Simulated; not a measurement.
HfF4 at 11 levels of theory: results, times and hardware

HfF4 (SMILES [F][Hf]([F])([F])[F]) has 5 atoms, and is taken here as neutral and with spin multiplicity 3, which need not be its ground state. A run at the CCSD(T)/def2-SVP level (88 basis functions) finished in 8.9 min, on 1 thread of an Intel Xeon Platinum 8375C (Ice Lake). Every run below took under ten minutes.

Neighbour distances: Hf–F 1.90 Å. Single points, run with an electronic-structure code. Settings: def2-SVP (88 functions); unrestricted; core potential. Each run used 1 thread of an Intel Xeon Platinum 8375C (Ice Lake).

Method   Energy (hartree)  Correlation energy (hartree)  Wall time  Notes
PBE      −446.76427        –                             2.1 min
revPBE   −447.02821        –                             2.4 min
r²SCAN   −446.95397        –                             2.6 min
HF       −444.90612        –                             1.8 min
B3LYP    −447.09773        –                             1.7 min
PBE0     −446.68166        –                             40 s
ωB97X    −446.97960        –                             4.3 min
B2PLYP   −446.62841        –                             1.7 min    4 frozen orbitals
MP2      −445.80731        −0.90119                      1.9 min    4 frozen orbitals
RPA@PBE  −446.26605        −1.54381                      3.1 min    4 frozen orbitals
CCSD(T)  −445.84526        −0.93914                      8.9 min    4 frozen orbitals

No ratio to PBE is drawn for the higher levels, because of different settings or searches for a lower state. MP2 gives 96 % of the correlation energy of CCSD(T). The T1 diagnostic reaches 0.049, so coupled cluster is less dependable here than usual.

The CCSD(T) run was launched with:
    dft run in.yaml --threads 1 --pin off --max-ram 3480MiB --events-out events.jsonl --progress --plain --runs-dir runs

Each time is the wall time of a single run on a host shared with other jobs, which makes it rough. The program was a development build of December 2026, and later builds may differ in speed. Unless noted, its times include a search for a lower state from other starts. The results hold for the settings shown, and need not be converged.
